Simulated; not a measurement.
# How long does CCSD(T) take for C4H3F5?

C4H3F5 (SMILES FC=C(F)CC(F)(F)F) has 12 atoms, and is taken here as neutral and with spin multiplicity 1. A run at the CCSD(T)/def2-SVP level (141 basis functions) took 53 s, on 4 threads of an Arm Neoverse V1. Every run below took under a minute.

Neighbour distances: C–F 1.34 to 1.35 Å, C–C 1.35 to 1.53 Å, C–H 1.10 to 1.11 Å. Single points, computed with an electronic-structure code. Each one ran with 4 threads of an Arm Neoverse V1.
- MP2 (def2-TZVPP, 321 functions; 9 frozen orbitals): 11 s; energy −652.53778 hartree, correlation energy −1.87276 hartree
- CCSD(T) (def2-SVP, 141 functions; 9 frozen orbitals): 53 s; energy −651.38379 hartree, correlation energy −1.51613 hartree

No cost ratio is given, since the runs differ in settings.

Another geometry was used too. Neighbour distances: C–F 1.33 to 1.35 Å, C–C 1.32 to 1.52 Å, C–H 1.08 to 1.10 Å. Single point, computed with an electronic-structure code. Settings: def2-SVP (141 functions); no search from other starts. r²SCAN-D4 took 1.9 s on 4 threads of an Arm Neoverse V1. Result: energy −652.62443 hartree.

The CCSD(T)/def2-SVP run was launched with `dft run input.yaml --threads 4 --pin off --max-ram 7830MiB --events-out events.jsonl --progress --plain --runs-dir runs`.

Times are wall-clock times, each measured once on a host shared with other jobs, which makes it rough. The times of the program are those of a development build of December 2026. Unless noted, its times include a search for a lower state from other starts. The results hold for the settings shown, and need not be converged.
